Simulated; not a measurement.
# The cost of calculations on Ga48AlN47

The system is a supercell of composition Ga48AlN47 with a charge of −2 per cell. A run at the HSE06 level (96 atoms, 1×1×1 shifted k mesh) needed 32 s, on one NVIDIA H100 GPU and 4 threads of an AMD EPYC 7R13 (Zen 3), building on an earlier run. Every run below took under a minute.

Cell: 96 atoms, edges of 11.150, 11.150 and 10.487 Å, angles of 90°, 90° and 120°, 11.76 Å³ per atom. Single points with forces, run with an electronic-structure code. Settings: a 1×1×1 shifted k mesh; no spin polarisation. Each run used one NVIDIA H100 GPU and 4 threads of an AMD EPYC 7R13 (Zen 3).

| Method | Basis | Gap (eV) | Largest force (eV/Å) | Wall time | Notes |
| --- | --- | --- | --- | --- | --- |
| PBE | PAW (an earlier set), 420 eV | 1.30 | 0.030 | 2.2 s | started from an earlier run |
| r²SCAN | PAW (an earlier set), 500 eV | 1.56 | 0.092 | 3.0 s |  |
| HSE06 | PAW (an earlier set), 420 eV | 2.12 | 0.097 | 32 s | started from an earlier run; also populations and analysis of states |

No ratio to PBE is drawn for r²SCAN or HSE06, since the runs differ in settings. The gap is 0.82 eV wider with HSE06 than with PBE.

Times are wall-clock times, each measured once on a host shared with other jobs, which makes it rough. Other jobs may have used the GPU too. The program was a development build of December 2026, and later builds may differ in speed. Gaps lie between the cell's highest filled and lowest empty level on the k mesh. Results belong to these settings; their convergence is not shown here.
